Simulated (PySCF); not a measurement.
# HoOF at 2 levels of theory: results, times and hardware

HoOF has 3 atoms, and is taken here as neutral and with spin multiplicity 1. A run at the B3LYP level (61 basis functions) finished in 1.5 s in PySCF, on 2 threads of an Arm Neoverse V1, building on an earlier run.

Neighbour distances: Ho–F 2.02 Å, Ho–O 1.82 Å. Single points with forces, run with PySCF 2.14.0. Settings: Ho lcecp-1-SVP with ECP56, O def2-SVP, F def2-SVP (61 functions); density fitting; 10 f electrons in the core, outside the multiplicity; started from an earlier run. Each run used 2 threads of an Arm Neoverse V1.
- TPSS: 2.5 s; energy −212.69651 hartree, HOMO–LUMO gap 2.29 eV, dipole 7.14 D
- B3LYP: 1.5 s; energy −212.69148 hartree, HOMO–LUMO gap 3.58 eV, dipole 7.45 D

No ratio is drawn from the two times, because of a start from an earlier run.

The B3LYP run was launched with `OMP_NUM_THREADS=2 python run.py`.

Each time is the wall time of a single run on a host shared with other jobs, which makes it rough. The results hold for the settings shown, and need not be converged.
